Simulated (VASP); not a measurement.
# Timings for Eu2BSn3: PBE and r²SCAN

The system is a supercell of composition Eu2BSn3. A run at the r²SCAN level (6 atoms, 3×5×3 k mesh) took 64 min in VASP, with 1 MPI rank on an AMD EPYC (Zen 5).

Cell: 6 atoms, edges of 6.027, 4.642 and 5.870 Å, angles of 70.1°, 98.6° and 111.9°, 23.87 Å³ per atom. Single points with forces, stress and populations, computed with VASP 6.6.1. Settings: spin-polarised.

| Method | Basis | k mesh | Gap (eV) | Pressure (GPa) | Largest force (eV/Å) | Net moment (μB) | Wall time | Hardware |
| --- | --- | --- | --- | --- | --- | --- | --- | --- |
| PBE | PAW (B, Eu, Sn_d), 520 eV | 3×5×3 shifted | none | 5.7 | 3.492 | 0.07 | 19 min | 1 MPI rank, Intel Xeon |
| r²SCAN | PAW (B, Eu, Sn_d), 800 eV | 3×5×3 | none | 5.3 | 3.421 | 14.68 | 64 min | 1 MPI rank, AMD EPYC (Zen 5) |

No ratio is drawn from the two times, since the runs differ in hardware and settings. The forces show that the atoms are well away from equilibrium. The time of r²SCAN includes a first step with PBE, which took 19 min.

Each step of the r²SCAN run was launched with `mpirun -np 1 vasp_std > vasp.out`.

Each time is the wall time of a single run on a host shared with other jobs, which makes it rough. The results hold for the settings shown, and need not be converged.
